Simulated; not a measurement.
# What PBE and r²SCAN cost for GdScF3

The system is a crystal of composition GdScF3. A run at the r²SCAN level (5 atoms, 8×8×6 k mesh) took 4.1 min, on 1 thread of an AMD EPYC 7R43 (Zen 3). Every run below took under five minutes.

Cell: 5 atoms, space group Pmm2, edges of 3.721, 3.854 and 5.586 Å, angles of 90°, 16.02 Å³ per atom. Single points with forces, stress and populations, computed with an electronic-structure code. Settings: spin-polarised.
- PBE (plane waves to 420 eV with PAW; 6×6×4 mesh): 19 s on 4 threads of an AMD EPYC 7R43 (Zen 3); no gap, pressure 0.1 GPa, largest force 0.019 eV/Å, net moment 6.65 μB
- r²SCAN (plane waves to 500 eV with PAW; 8×8×6 mesh): 4.1 min on 1 thread of an AMD EPYC 7R43 (Zen 3); no gap, pressure −3.4 GPa, largest force 0.100 eV/Å, net moment 7.01 μB

No ratio is drawn from the two times, since the runs differ in hardware and settings.

The r²SCAN run was launched with `dft run input.yaml --threads 1 --pin off --max-ram 2560MiB --backend cpu --events-out ev --progress --plain --runs-dir out`.

Times are wall-clock times, each measured once on a host shared with other jobs, which makes it rough. The program was a development build of December 2026, and later builds may differ in speed. With spin, its times can include a search for a lower state. Some runs may not have reached the lowest state. Results belong to these settings; their convergence is not shown here.
